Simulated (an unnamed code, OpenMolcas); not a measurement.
# The cost of calculations on GeNH3Cl

GeNH3Cl (SMILES [NH2][GeH][Cl]) has 6 atoms, and is taken here as neutral and with spin multiplicity 2. A run at the CCSD(T)/cc-pVDZ level (74 basis functions) took 40 s in the unnamed code, on 1 thread of an Arm Neoverse V1.

Neighbour distances: Ge–Cl 2.17 Å, Ge–N 1.84 Å, Ge–H 1.56 Å, N–H 1.01 Å. Single points, computed with the unnamed code. Settings: cc-pVDZ (74 functions); unrestricted. Each one ran with 1 thread of an Arm Neoverse V1.

| Method | Energy (hartree) | Correlation energy (hartree) | Wall time | Notes |
| --- | --- | --- | --- | --- |
| BLYP | −2593.77703 | – | 11 s |  |
| PBE | −2593.17673 | – | 11 s |  |
| r²SCAN | −2593.68060 | – | 24 s |  |
| HF | −2591.06299 | – | 4.5 s |  |
| B3LYP | −2593.81045 | – | 14 s |  |
| CAM-B3LYP | −2593.85410 | – | 15 s |  |
| ωB97M-V | −2593.58468 | – | 1.8 min |  |
| B2PLYP | −2593.13269 | – | 15 s | 15 frozen orbitals |
| MP2 | −2591.46696 | −0.40397 | 4.8 s | 15 frozen orbitals |
| RPA@PBE | −2591.69879 | −0.67763 | 15 s | 15 frozen orbitals |
| CCSD(T) | −2591.51246 | −0.44947 | 40 s | 15 frozen orbitals |

No ratio to PBE is drawn for the higher levels, because of different settings or searches for a lower state. MP2 gives 90 % of the correlation energy of CCSD(T).

The geometry is the same as above. Single points, run with OpenMolcas 26.06. Settings: cc-pVDZ (74 functions). Each one ran with 1 thread of an Intel Xeon Platinum 8259CL (Cascade Lake).

| Method | Energy (hartree) | Dipole (D) | Notes |
| --- | --- | --- | --- |
| PBE | −2593.17673 | 3.02 | unrestricted; also forces |
| r²SCAN | −2593.68047 | 3.12 | unrestricted |
| HF | −2591.06299 | 3.31 | unrestricted; also forces |
| PBE0 | −2593.27395 | 3.11 | unrestricted; also forces |
| CCSD(T) | −2591.51244 | – | 15 frozen orbitals; restricted open-shell |

At the same numerical settings on the same kind of machine, PBE0 took about as long as PBE. No ratio to PBE is drawn for r²SCAN or CCSD(T), since the runs differ in settings.

The CCSD(T) (unnamed code) run was launched with `dft run in.yaml --threads 1 --pin off --max-ram 3480MiB --events-out events.jsonl --progress --plain --runs-dir runs`.

Each time is the wall time of a single run on a host shared with other jobs, which makes it rough. The unnamed code was a development build of December 2026, and later builds may differ in speed. Unless noted, its times include a search for a lower state from other starts. The results hold for the settings shown, and need not be converged.
